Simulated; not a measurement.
# What PBE and CCSDT(Q) cost for GaAlHCl

GaAlHCl has 4 atoms, and is taken here with a charge of +1 and with spin multiplicity 4, which need not be its ground state. A run at the CCSDT(Q)/cc-pVDZ level (68 basis functions) took 1.7 min, on 1 thread of an Arm Neoverse V2. Every run below took under five minutes.

Neighbour distances: Ga–Al 2.36 Å, Al–Cl 2.10 Å, Ga–H 1.57 Å. Single points, run with an electronic-structure code. Settings: unrestricted. Each run used 1 thread of an Arm Neoverse V2.

| Method | Basis | Energy (hartree) | Correlation energy (hartree) | Wall time | Notes |
| --- | --- | --- | --- | --- | --- |
| PBE | cc-pVDZ (68 functions) | −2627.06245 | – | 14 s |  |
| B97M-V | cc-pVDZ (68 functions) | −2627.12246 | – | 68 s |  |
| r²SCAN | cc-pVDZ (68 functions) | −2627.60906 | – | 41 s |  |
| HF | cc-pVDZ (68 functions) | −2624.88233 | – | 7.0 s |  |
| B3LYP | cc-pVDZ (68 functions) | −2627.75351 | – | 14 s |  |
| PBE0 | cc-pVDZ (68 functions) | −2627.15539 | – | 5.5 s |  |
| ωB97M-V | cc-pVDZ (68 functions) | −2627.51603 | – | 27 s |  |
| B2PLYP | cc-pVDZ (68 functions) | −2626.98449 | – | 9.5 s | 24 frozen orbitals |
| MP2 | 6-31G* (75 functions) | −2624.78623 | −0.19192 | 15 s | 24 frozen orbitals; also forces |
| RPA@PBE | cc-pVDZ (68 functions) | −2625.24112 | −0.41276 | 21 s | 24 frozen orbitals |
| CCSD | cc-pVDZ (68 functions) | −2625.13864 | −0.25632 | 48 s | 19 frozen orbitals |
| CCSD(T) | cc-pVDZ (68 functions) | −2625.12685 | −0.24452 | 38 s | 24 frozen orbitals |
| CCSDT(Q) | cc-pVDZ (68 functions) | −2625.12930 | −0.24697 | 1.7 min | 24 frozen orbitals |

No ratio to PBE/cc-pVDZ is drawn for the higher levels, because of different settings or searches for a lower state. CCSDT(Q)/cc-pVDZ lies 2.45 millihartree below CCSD(T)/cc-pVDZ.

The CCSDT(Q)/cc-pVDZ run was launched with `dft run in.yaml --threads 1 --pin off --events-out ev --progress --plain --max-ram 2393MiB`.

Times are wall-clock times, each measured once on a host shared with other jobs, which makes it rough. The times of the program are those of a development build of December 2026. Unless noted, its times include a search for a lower state from other starts. Results belong to these settings; their convergence is not shown here.
